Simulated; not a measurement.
# How long does HSE06 take for Li7Nb8CO24?

The system is a supercell of composition Li7Nb8CO24 with a charge of +3 per cell. A run at the HSE06 level (40 atoms, 1×1×1 shifted k mesh) needed 41 s, on 8 threads of an Intel Xeon Platinum 8259CL (Cascade Lake), building on an earlier run. Every run below took under a minute.

Cell: 40 atoms, edges of 5.550, 11.101 and 11.101 Å, angles of 55.7°, 10.90 Å³ per atom. Single points with forces, run with an electronic-structure code. Settings: a 1×1×1 shifted k mesh; no spin polarisation. Hardware for each run: 8 threads of an Intel Xeon Platinum 8259CL (Cascade Lake).
- PBE (plane waves to 550 eV with PAW (an earlier set)): 6.1 s; gap 3.39 eV, largest force 0.037 eV/Å
- r²SCAN (plane waves to 500 eV with PAW (an earlier set)): 8.1 s; gap 3.79 eV, largest force 0.471 eV/Å
- HSE06 (plane waves to 420 eV with PAW (an earlier set); started from an earlier run; also populations and analysis of states): 41 s; gap 4.90 eV, largest force 0.974 eV/Å

No ratio to PBE is drawn for r²SCAN or HSE06, since the runs differ in settings.

The HSE06 run was launched with `dft run input.yaml --threads 8 --pin off --max-ram 19783MiB --backend cpu --events-out ev --progress --plain --runs-dir out`.

Each time is the wall time of a single run on a shared host, where other jobs can slow it. The times of the program are those of a development build of December 2026. Gaps lie between the cell's highest filled and lowest empty level on the k mesh. The 1×1×1 mesh is coarse, and a denser one would cost more. The results hold for the settings shown, and need not be converged.
